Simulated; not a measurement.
C3HFNa: results and run times by method

C3HFNa (SMILES FC=C=[C+][Na]) has 6 atoms, and is taken here with a charge of +1 and with spin multiplicity 1. A run at the CCSD(T)/def2-TZVP level (162 basis functions) took 48 s, on 2 threads of an Arm Neoverse V1.

Neighbour distances: Na–C 2.41 Å, C–F 1.29 Å, C–C 1.26 to 1.35 Å, C–H 1.10 Å. Single points, run with an electronic-structure code. Each one ran with 2 threads of an Arm Neoverse V1.

Method   Basis                       Energy (hartree)  Correlation energy (hartree)  HOMO–LUMO gap (eV)  Wall time  Notes
PBE0     def2-TZVPD (195 functions)  −376.45604        –                             4.69                5.4 s      also forces
CCSD(T)  def2-TZVP (162 functions)   −376.14243        −0.89165                      –                   48 s       5 frozen orbitals

No cost ratio is given, since the runs differ in settings.

Another geometry was used too. Neighbour distances: Na–C 2.35 Å, C–F 1.29 Å, C–C 1.24 to 1.35 Å, C–H 1.09 Å. Single point, run with an electronic-structure code. Settings: def2-SVP (76 functions); no search from other starts. r²SCAN-D4 took 1.3 s on 2 threads of an Arm Neoverse V1. Result: energy −376.34681 hartree.

The CCSD(T)/def2-TZVP run was launched with:
    dft run input.yaml --threads 2 --pin off --max-ram 4350MiB --events-out events.jsonl --progress --plain --runs-dir runs

Times are wall-clock times, each measured once on a shared host, where other jobs can slow it. The program was a development build of December 2026, and later builds may differ in speed. Unless noted, its times include a search for a lower state from other starts. Results belong to these settings; their convergence is not shown here.
